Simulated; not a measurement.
# MoH2O4: results and run times by method

MoH2O4 has 7 atoms, and is taken here with a charge of −1 and with spin multiplicity 2. A run at the PBE0-D4/def2-TZVPD level (218 basis functions) needed 16 s, on 4 threads of an Arm Neoverse V2, building on an earlier run. Every run below took under a minute.

Neighbour distances: Mo–O 1.67 to 1.86 Å, O–H 0.96 Å. Single points, run with an electronic-structure code. Settings: def2-TZVPD (218 functions); unrestricted; no search from other starts; core potential; started from an earlier run. Each run used 4 threads of an Arm Neoverse V2.
- PBE-D4: 6.5 s; energy −370.38559 hartree
- r²SCAN-D4: 25 s; energy −370.53926 hartree
- PBE0-D4: 16 s; energy −370.29633 hartree

No ratio to PBE-D4 is drawn for r²SCAN-D4 or PBE0-D4, because of a start from an earlier run. The highest filled level lies above zero in at least one run, where the extra charge is then held only by the finite basis.

The PBE0-D4 run was launched with `dft run in.yaml --threads 4 --pin off --events-out ev --progress --plain --max-ram 3916MiB`.

Times are wall-clock times, each measured once on a host shared with other jobs, which makes it rough. The times of the program are those of a development build of December 2026. Results belong to these settings; their convergence is not shown here.
